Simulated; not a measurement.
# Timings for C3H12B2Si: r²SCAN, CCSD(T) and more

C3H12B2Si (SMILES CBB(C)[SiH2]C) has 18 atoms, and is taken here as neutral and with spin multiplicity 1. A run at the CCSD(T)/def2-SVP level (148 basis functions) needed 25 s, on 4 threads of an Arm Neoverse V1. Every run below took under a minute.

Neighbour distances include: Si–C 1.90 Å, B–Si 2.06 Å, B–C 1.58 Å, B–B 1.65 Å. Single points, computed with an electronic-structure code. Each run used 4 threads of an Arm Neoverse V1.

| Method | Basis | Energy (hartree) | Correlation energy (hartree) | Wall time | Notes |
| --- | --- | --- | --- | --- | --- |
| MP2 | def2-TZVPP (365 functions) | −459.79718 | −0.85602 | 9.0 s | 10 frozen orbitals |
| CCSD(T) | def2-SVP (148 functions) | −459.47193 | −0.81491 | 25 s | 10 frozen orbitals |

No cost ratio is given, since the runs differ in settings.

Another geometry was used too. Neighbour distances include: Si–C 1.91 Å, B–Si 1.98 Å, B–C 1.58 to 1.59 Å, B–B 1.61 Å. Single point, run with an electronic-structure code. Settings: def2-SVP (148 functions); no search from other starts. r²SCAN-D4 took 1.9 s on 4 threads of an Arm Neoverse V1. Result: energy −460.34407 hartree.

The CCSD(T)/def2-SVP run was launched with `dft run input.yaml --threads 4 --pin off --max-ram 7830MiB --events-out events.jsonl --progress --plain --runs-dir runs`.

Each time is the wall time of a single run on a shared host, where other jobs can slow it. The program was a development build of December 2026, and later builds may differ in speed. Unless noted, its times include a search for a lower state from other starts. Results belong to these settings; their convergence is not shown here.
